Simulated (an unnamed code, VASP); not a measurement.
YS2 at 2 levels of theory: results, times and hardware

The system is a crystal of composition YS2. A run at the r²SCAN level (3 atoms, 6×6×4 shifted k mesh) finished in 1.9 min in VASP, with 1 MPI rank on an AMD EPYC 9R45 (Zen 5).

Starting cell: 3 atoms, space group P-3m1, edges of 3.895, 3.895 and 6.283 Å, angles of 90°, 90° and 120°, 27.51 Å³ per atom. Relaxation of cell and atoms, run with the unnamed code. Settings: plane waves to 420 eV with PAW; a 10×10×6 k mesh; no spin polarisation; PBE. Result: relaxed volume 26.25 Å³/atom, no gap.

Another cell: 3 atoms, space group P-3m1, edges of 3.727, 3.727 and 5.300 Å, angles of 90°, 90° and 60°, 21.25 Å³ per atom. Single point with forces and stress, run with VASP 6.6.1. Settings: plane waves to 520 eV with PAW (S, Y_sv); a 6×6×4 shifted k mesh; no spin polarisation. r²SCAN took 1.9 min with 1 MPI rank on an AMD EPYC 9R45 (Zen 5). Result: no gap, pressure 29.2 GPa, largest force 3.476 eV/Å.

The forces show that the atoms are well away from equilibrium. The time of r²SCAN includes a first step with PBE, which took 22 s.

Each step of the r²SCAN run was launched with:
    mpirun -np 1 vasp_std > vasp.out

Each time is the wall time of a single run on a host shared with other jobs, which makes it rough. Results belong to these settings; their convergence is not shown here.
